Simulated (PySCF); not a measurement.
How long does PBE0 take for C5H10AlClO?

C5H10AlClO (SMILES C=CC(=C)[O+](C)[AlH2-][Cl]) has 18 atoms, and is taken here as neutral and with spin multiplicity 1. An NMR calculation at the PBE0/pcSseg-1 level (200 basis functions) needed 1.7 min in PySCF, on 1 thread of an AMD EPYC. Every run below took under five minutes.

Neighbour distances include: Al–Cl 2.04 Å, Al–O 1.89 Å, C–O 1.40 to 1.42 Å, C–C 1.33 to 1.46 Å. NMR calculation with field gradients and fields on a grid, computed with PySCF 2.14.0 (with in-house routines). Settings: pcSseg-1 (200 functions); density fitting. PBE0 took 1.7 min on 1 thread of an AMD EPYC. Result: mean C shielding 64.2 ppm, mean H shielding 26.70 ppm, HOMO–LUMO gap 5.65 eV.

Neighbour distances include: Al–Cl 2.04 Å, Al–O 1.89 Å, C–O 1.40 to 1.42 Å, C–C 1.33 to 1.46 Å. NMR calculation, computed with PySCF 2.14.0 (with in-house routines). Settings: pcSseg-1 (200 functions); density fitting. revPBE took 47 s on 1 thread of an Arm Neoverse V1. Result: mean C shielding 62.8 ppm, mean H shielding 26.76 ppm, HOMO–LUMO gap 3.46 eV.

Each time is the wall time of a single run on a host shared with other jobs, which makes it rough. The results hold for the settings shown, and need not be converged.
